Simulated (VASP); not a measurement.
# How long does HSE06 take for BiP?

The system is a crystal of composition BiP. A run at the HSE06 level (2 atoms, 4×4×3 k mesh) needed 7.2 min in VASP, with 1 MPI rank on an AMD EPYC 9R45 (Zen 5). Every run below took under ten minutes.

Cell: 2 atoms, space group P6/mmm, edges of 3.843, 3.843 and 4.452 Å, angles of 90°, 90° and 120°, 28.47 Å³ per atom. Single points with forces and stress, computed with VASP 6.6.1. Settings: no spin polarisation.
- PBE (plane waves to 500 eV with PAW (Bi_d, P); 8×8×6 mesh): 18 s with 1 MPI rank on an Intel Xeon Platinum 8375C (Ice Lake); no gap, pressure 19.7 GPa
- HSE06 (plane waves to 520 eV with PAW (Bi_d, P); 4×4×3 mesh): 7.2 min with 1 MPI rank on an AMD EPYC 9R45 (Zen 5); no gap, pressure 13.6 GPa

No cost ratio is given, since the runs differ in hardware and settings. The time of HSE06 includes a first step with PBE, which took 8.2 s.

Each step of the HSE06 run was launched with `mpirun -np 1 vasp_std > vasp.out`.

Times are wall-clock times, each measured once on a host shared with other jobs, which makes it rough. The 4×4×3 mesh is coarse, and a denser one would cost more. The results hold for the settings shown, and need not be converged.
